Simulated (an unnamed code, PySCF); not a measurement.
# The cost of calculations on P4H4

P4H4 has 8 atoms, and is taken here as neutral and with spin multiplicity 1. A run at the CCSD(T)/def2-TZVPP level (224 basis functions) finished in 78 s in the unnamed code, on 4 threads of an Arm Neoverse N1, building on an earlier run.

Neighbour distances: P–P 2.26 to 2.28 Å, P–H 1.43 to 1.44 Å. Single points, run with the unnamed code. Settings: no search from other starts; started from an earlier run. Each run used 4 threads of an Arm Neoverse N1.

| Method | Basis | Energy (hartree) | Correlation energy (hartree) | HOMO–LUMO gap (eV) | Wall time | Notes |
| --- | --- | --- | --- | --- | --- | --- |
| LDA | def2-TZVP (172 functions) | −1362.81130 | – | 3.52 | 1.5 s |  |
| revPBE-D4 | def2-TZVP (172 functions) | −1367.64651 | – | 3.69 | 2.4 s |  |
| r²SCAN-D4 | def2-TZVP (172 functions) | −1367.76355 | – | 4.01 | 5.5 s |  |
| HF | def2-TZVP (172 functions) | −1365.31900 | – | 10.97 | 2.0 s |  |
| BHLYP-D4 | def2-TZVP (172 functions) | −1367.86111 | – | 7.28 | 3.6 s |  |
| CAM-B3LYP-D4 | def2-TZVP (172 functions) | −1367.88868 | – | 7.71 | 3.9 s |  |
| PBE0-D4 | def2-TZVP (172 functions) | −1367.36171 | – | 5.47 | 3.4 s |  |
| MP2 | def2-TZVP (172 functions) | −1365.90462 | −0.58562 | – | 2.8 s | 20 frozen orbitals |
| RPA@PBE | def2-TZVP (172 functions) | −1366.29915 | −1.04289 | – | 4.6 s | 20 frozen orbitals |
| CCSD(T) | def2-TZVPP (224 functions) | −1366.02407 | −0.70383 | – | 78 s | 20 frozen orbitals |

No ratio to LDA/def2-TZVP is drawn for the higher levels, because of different settings or a start from an earlier run.

Another geometry was used too. Neighbour distances: P–P 2.20 to 2.23 Å, P–H 1.40 Å. Single points with forces, computed with PySCF 2.14.0. Each one ran with 1 thread of an Intel Xeon at 2.7 GHz.

| Method | Basis | Energy (hartree) | HOMO–LUMO gap (eV) | Dipole (D) |
| --- | --- | --- | --- | --- |
| SVWN5 | def2-SVPD (128 functions) | −1362.35666 | 3.28 | 1.05 |
| TPSS | aug-cc-pVDZ (144 functions) | −1367.92067 | 3.62 | 1.04 |
| HF | def2-TZVP (172 functions) | −1365.31884 | 10.76 | 1.15 |
| TPSSh | def2-TZVP (172 functions) | −1367.93671 | 4.36 | 1.07 |

The CCSD(T)/def2-TZVPP run was launched with `dft run in.yaml --threads 4 --pin off --events-out ev --progress --plain --max-ram 3916MiB`.

Times are wall-clock times, each measured once on a host shared with other jobs, which makes it rough. The unnamed code was a development build of December 2026, and later builds may differ in speed. Results belong to these settings; their convergence is not shown here.
